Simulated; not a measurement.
# The cost of calculations on Si2H5S

Si2H5S has 8 atoms, and is taken here with a charge of −1 and with spin multiplicity 1. A run at the CCSD(T)/def2-TZVPPD level (232 basis functions) took 72 s, on 2 threads of an Arm Neoverse V2. Every run below took under five minutes.

Neighbour distances: Si–S 2.24 Å, S–H 1.34 Å, Si–H 1.52 to 1.72 Å. Single points, computed with an electronic-structure code. Settings: def2-TZVPPD (232 functions). Hardware for each run: 2 threads of an Arm Neoverse V2.
- PBE-D4: 2.8 s; energy −979.75342 hartree
- r²SCAN-D4: 6.0 s; energy −980.13571 hartree
- B3LYP-D4: 4.2 s; energy −980.30131 hartree
- PBE0-D4: 4.1 s; energy −979.83795 hartree, HOMO–LUMO gap 4.29 eV
- ωB97M-V: 13 s; energy −980.13931 hartree
- CCSD(T) (15 frozen orbitals): 72 s; energy −978.84647 hartree, correlation energy −0.53695 hartree

With matching settings and hardware, r²SCAN-D4 took about 2.2 times as long as PBE-D4, ωB97M-V about 4.7 times and CCSD(T) about 26 times.

The CCSD(T) run was launched with `dft run in.yaml --threads 2 --pin off --events-out ev --progress --plain --max-ram 4352MiB`.

Times are wall-clock times, each measured once on a shared host, where other jobs can slow it. The program was a development build of December 2026, and later builds may differ in speed. Unless noted, its times include a search for a lower state from other starts. The results hold for the settings shown, and need not be converged.
